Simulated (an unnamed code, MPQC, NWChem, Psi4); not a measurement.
# CH3BeF at 17 levels of theory: results, times and hardware

CH3BeF has 6 atoms, and is taken here as neutral and with spin multiplicity 1. A run at the CCSD(T)/def2-TZVPP level (123 basis functions) took 3.6 s in the unnamed code, on 4 threads of an Arm Neoverse V1, building on an earlier run.

Neighbour distances: Be–F 1.38 Å, Be–C 1.68 Å, C–H 1.09 Å. Single points, computed with the unnamed code. Settings: no search from other starts; started from an earlier run. Hardware for each run: 4 threads of an Arm Neoverse V1.

| Method | Basis | Energy (hartree) | Correlation energy (hartree) | HOMO–LUMO gap (eV) | Dipole (D) | Wall time | Notes |
| --- | --- | --- | --- | --- | --- | --- | --- |
| PBE-D4 | def2-TZVP (99 functions) | −154.46097 | – | 6.78 | 1.23 | 0.50 s | also forces |
| revPBE-D4 | def2-TZVP (99 functions) | −154.60334 | – | 6.71 | – | 0.40 s |  |
| r²SCAN-D4 | def2-TZVP (99 functions) | −154.56940 | – | 7.65 | – | 0.90 s |  |
| B3LYP-D4 | def2-TZVP (99 functions) | −154.66686 | – | 8.23 | – | 0.45 s |  |
| HSE06-D4 | def2-TZVP (99 functions) | −154.46610 | – | 8.05 | – | 0.50 s |  |
| ωB97M-V | def2-TZVP (99 functions) | −154.59001 | – | 11.86 | – | 1.4 s |  |
| B2PLYP | def2-TZVP (99 functions) | −154.54591 | – | – | – | 0.65 s | 2 frozen orbitals |
| MP2 | def2-TZVP (99 functions) | −154.33667 | −0.49693 | – | – | 0.25 s | 2 frozen orbitals |
| RPA@PBE | def2-TZVP (99 functions) | −154.61771 | −0.80244 | – | – | 0.70 s | 2 frozen orbitals |
| CCSD(T) | def2-TZVPP (123 functions) | −154.38183 | −0.54084 | – | – | 3.6 s | 2 frozen orbitals |

No ratio to PBE-D4/def2-TZVP is drawn for the higher levels, since the runs differ in settings.

Another geometry was used too. Neighbour distances: Be–F 1.38 Å, Be–C 1.72 Å, C–H 1.09 Å. Single points with forces, run with NWChem 7.3.0.

| Method | Basis | Energy (hartree) | Correlation energy (hartree) | HOMO–LUMO gap (eV) | Dipole (D) | Hardware | Notes |
| --- | --- | --- | --- | --- | --- | --- | --- |
| SVWN5 | 6-31G | −153.31668 | – | – | – | 1 thread, AMD EPYC 9R45 (Zen 5) |  |
| r²SCAN-L | DGauss-DZVP (45 functions) | −154.51579 | – | 7.70 | 1.61 | 1 thread, Intel Xeon Platinum 8581C (Emerald Rapids) |  |
| B3LYP | def2-TZVP (99 functions) | −154.66251 | – | 8.32 | 1.21 | 1 thread, AMD EPYC 9R45 (Zen 5) |  |
| MP2 | def2-SVP (52 functions) | −154.01527 | −0.36781 | – | – | 1 thread, AMD EPYC 9R45 (Zen 5) | 2 frozen orbitals |

No ratio to SVWN5/6-31G is drawn for r²SCAN-L/DGauss-DZVP, B3LYP/def2-TZVP or MP2/def2-SVP, since the runs differ in hardware or settings.

The geometry is the same as just above. Single points, computed with Psi4 1.11.

| Method | Basis | Energy (hartree) | Correlation energy (hartree) | HOMO–LUMO gap (eV) | Dipole (D) | Hardware | Notes |
| --- | --- | --- | --- | --- | --- | --- | --- |
| M06-2X | def2-TZVP (99 functions) | −154.58993 | – | 10.21 | 1.29 | 1 thread, Intel Xeon Platinum 8259CL (Cascade Lake) |  |
| B2PLYP | aug-cc-pVDZ (96 functions) | −154.47353 | – | – | – | 1 thread, Intel Xeon Platinum 8259CL (Cascade Lake) | 2 frozen orbitals; density fitting for correlation |
| MP2 | def2-SVP (52 functions) | −154.01527 | −0.36781 | – | – | 1 thread, Intel Xeon 6975P-C (Granite Rapids) | 2 frozen orbitals |

No ratio to M06-2X/def2-TZVP is drawn for B2PLYP/aug-cc-pVDZ or MP2/def2-SVP, since the runs differ in hardware or settings.

The geometry is the same as just above. Single points, run with MPQC 2.3.1. Settings: def2-SVP (52 functions); started from an earlier run.

| Method | Energy (hartree) | Correlation energy (hartree) | HOMO–LUMO gap (eV) | Hardware | Notes |
| --- | --- | --- | --- | --- | --- |
| BP86 | −154.44853 | – | 7.29 | 1 thread, Arm Neoverse V2 |  |
| HF | −153.64746 | – | 14.71 | 1 thread, Arm Neoverse V1 | also forces |
| PBE0 | −154.28332 | – | 9.22 | 1 thread, Arm Neoverse V1 | also forces |
| MP2 | −154.01527 | −0.36781 | – | 1 thread, Arm Neoverse V1 | 2 frozen orbitals; also forces |

No ratio to BP86 is drawn for PBE0 or MP2, since the runs differ in hardware and settings.

The CCSD(T)/def2-TZVPP run was launched with `dft run in.yaml --threads 4 --pin off --events-out ev --progress --plain --max-ram 3916MiB`.

Each time is the wall time of a single run on a shared host, where other jobs can slow it. The times of the unnamed code are those of a development build of December 2026. The results hold for the settings shown, and need not be converged.
